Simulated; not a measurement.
# How long does CCSD(T) take for C4H6Mg?

C4H6Mg (SMILES C1=C[CH2][Mg][CH2]1) has 11 atoms, and is taken here as neutral and with spin multiplicity 1. A run at the CCSD(T)/def2-SVP level (104 basis functions) finished in 14 s, on 2 threads of an Intel Xeon at 2.7 GHz. Every run below took under a minute.

Neighbour distances: Mg–C 2.35 Å, C–C 1.40 to 1.42 Å, C–H 1.09 to 1.10 Å. Single points, computed with an electronic-structure code. Hardware for each run: 2 threads of an Intel Xeon at 2.7 GHz.
- MP2 (def2-TZVPP, 240 functions; 5 frozen orbitals): 11 s; energy −355.42931 hartree, correlation energy −0.88617 hartree
- CCSD(T) (def2-SVP, 104 functions; 5 frozen orbitals): 14 s; energy −354.97025 hartree, correlation energy −0.67038 hartree

No cost ratio is given, since the runs differ in settings.

The CCSD(T)/def2-SVP run was launched with `dft run input.yaml --threads 2 --pin off --max-ram 4350MiB --events-out events.jsonl --progress --plain --runs-dir runs`.

Times are wall-clock times, each measured once on a shared host, where other jobs can slow it. The times of the program are those of a development build of December 2026. Unless noted, its times include a search for a lower state from other starts. The results hold for the settings shown, and need not be converged.
